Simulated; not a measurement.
# What PBE and r²SCAN cost for Mo3Si6N12

The system is a slab of composition Mo3Si6N12. A run at the r²SCAN+rVV10 level (21 atoms, 9×9×1 k mesh) took 84 s, on 8 threads of an Intel Xeon at 2.5 GHz (Skylake/Cascade Lake).

Cell: 21 atoms, edges of 5.039, 5.039 and 28.263 Å, angles of 90°, 90° and 120°. Single point with forces, computed with an electronic-structure code. Settings: plane waves to 420 eV with PAW (an earlier set); a 9×9×1 k mesh; no spin polarisation. PBE took 9.0 s on 8 threads of an Intel Xeon Platinum 8375C (Ice Lake). Result: gap 1.73 eV, largest force 0.012 eV/Å.

Another structure of this composition: 21 atoms, edges of 5.004, 5.004 and 29.907 Å, angles of 90°, 90° and 120°. Single point with forces and fields on a grid, computed with an electronic-structure code. Settings: plane waves to 500 eV with PAW (an earlier set); a 9×9×1 k mesh; no spin polarisation. r²SCAN+rVV10 took 84 s on 8 threads of an Intel Xeon at 2.5 GHz (Skylake/Cascade Lake). Result: gap 1.91 eV, largest force 0.161 eV/Å.

The r²SCAN+rVV10 run was launched with `dft run input.yaml --threads 8 --pin off --max-ram 24576MiB --backend cpu --events-out ev --progress --plain --runs-dir out`.

Times are wall-clock times, each measured once on a host shared with other jobs, which makes it rough. The times of the program are those of a development build of December 2026. Gaps lie between the cell's highest filled and lowest empty level on the k mesh. The results hold for the settings shown, and need not be converged.
